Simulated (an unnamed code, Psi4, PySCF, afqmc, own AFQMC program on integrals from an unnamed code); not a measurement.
Timings for N2H3: PBE, AFQMC/HF and more

N2H3 (SMILES [NH]N) has 5 atoms, and is taken here as neutral and with spin multiplicity 2.

Neighbour distances: N–N 1.34 Å, N–H 1.01 to 1.02 Å. Single points, computed with the unnamed code. Settings: unrestricted. Hardware for each run: 1 thread of an Arm Neoverse V1.

Method    Basis                     Energy (hartree)  Correlation energy (hartree)  Wall time  Notes
PBE       def2-TZVP (80 functions)  −111.14738        –                             3.9 s
SVWN5     def2-TZVP (80 functions)  −110.36635        –                             2.2 s
r²SCAN    def2-TZVP (80 functions)  −111.21495        –                             7.5 s
HF        def2-TZVP (80 functions)  −110.62373        –                             1.4 s
HSE06     def2-TZVP (80 functions)  −111.14431        –                             5.7 s
PBE0      def2-TZVP (80 functions)  −111.14996        –                             4.8 s
ωB97M-V   def2-TZVP (80 functions)  −111.22840        –                             34 s
B2PLYP    def2-TZVP (80 functions)  −111.18464        –                             6.0 s      2 frozen orbitals
MP2       def2-TZVP (80 functions)  −111.01342        −0.38969                      1.4 s      2 frozen orbitals
RPA@PBE   def2-TZVP (80 functions)  −111.24149        −0.64091                      6.6 s      2 frozen orbitals
CCSD(T)   def2-TZVP (80 functions)  −111.05064        −0.42692                      22 s       2 frozen orbitals
CCSDT     STO-3G (13 functions)     −109.25010        −0.10563                      0.48 s     2 frozen orbitals
CCSDT(Q)  STO-3G (13 functions)     −109.25017        −0.10570                      0.73 s     2 frozen orbitals
CCSDTQ    STO-3G (13 functions)     −109.25019        −0.10572                      29 s       2 frozen orbitals
full CI   STO-3G (13 functions)     −109.25019        –                             0.95 s     2 frozen orbitals

No ratio to PBE/def2-TZVP is drawn for the higher levels, because of different settings or searches for a lower state. MP2/def2-TZVP gives 91 % of the correlation energy of CCSD(T)/def2-TZVP.

The geometry is the same as above. Single points, computed with Psi4 1.11. Settings: def2-TZVP (80 functions); unrestricted. Hardware for each run: 1 thread of an Intel Xeon at 2.5 GHz (Skylake/Cascade Lake).

Method   Energy (hartree)  Correlation energy (hartree)  Dipole (D)  Notes
PBE      −111.14738        –                             2.68
r²SCAN   −111.21495        –                             2.65        also forces
HF       −110.62373        –                             2.45        also forces
HSE06    −111.15990        –                             2.66        also forces
B2PLYP   −111.18462        –                             –           2 frozen orbitals; density fitting for correlation
MP2      −111.01342        −0.38969                      –           2 frozen orbitals
MP3      −111.03078        −0.40705                      –           2 frozen orbitals
CCSD(T)  −111.05064        −0.42692                      –           2 frozen orbitals

MP2 gives 91 % of the correlation energy of CCSD(T).

The geometry is the same as above. Single points, computed with PySCF 2.14.0. Settings: STO-3G (13 functions); unrestricted.

Method   Energy (hartree)  Correlation energy (hartree)  Dipole (D)  Hardware                   Notes
PBE      −109.60964        –                             2.47        1 thread, Arm Neoverse V1
r²SCAN   −109.69765        –                             2.43        1 thread, Arm Neoverse V1
HF       −109.14447        –                             2.16        1 thread, Arm Neoverse V2
PBE0     −109.63467        –                             2.44        1 thread, Arm Neoverse V1
B2PLYP   −109.56867        –                             –           1 thread, Arm Neoverse V1  2 frozen orbitals
MP2      −109.22100        −0.07652                      –           1 thread, Arm Neoverse V1  2 frozen orbitals
CISD     −109.24471        −0.10023                      –           1 thread, Arm Neoverse V1  2 frozen orbitals
CCSD(T)  −109.24975        −0.10528                      –           1 thread, Arm Neoverse V1  2 frozen orbitals
CCSDT    −109.25010        −0.10563                      –           1 thread, Arm Neoverse V1  2 frozen orbitals

CCSDT lies 0.35 millihartree below CCSD(T).

Neighbour distances: N–N 1.34 Å, N–H 1.01 to 1.02 Å. Single point, computed with afqmc (an in-house AFQMC program). Settings: cc-pVDZ (43 functions); unrestricted; 13 correlated electrons; integrals made beforehand. AFQMC/HF (phaseless, with the HF trial state; statistical error 3.43 millihartree) result: energy −110.94617 hartree.

The AFQMC/HF/cc-pVDZ run was launched with:
    afqmc ham --method phaseless --trial hf --walkers 120 --populations 1 --least-time 40 --time-step 0.005 --steps-per-block 20 --equilibration-blocks 112 --max-blocks 600 --target-error 0.00129 --factor-cut 1e-05 --start spin_pure --seed 3088 --taylor-order 6

Times are wall-clock times, each measured once on a host shared with other jobs, which makes it rough. The times of the unnamed code are those of a development build of December 2026. Unless noted, its times include a search for a lower state from other starts. Results belong to these settings; their convergence is not shown here.
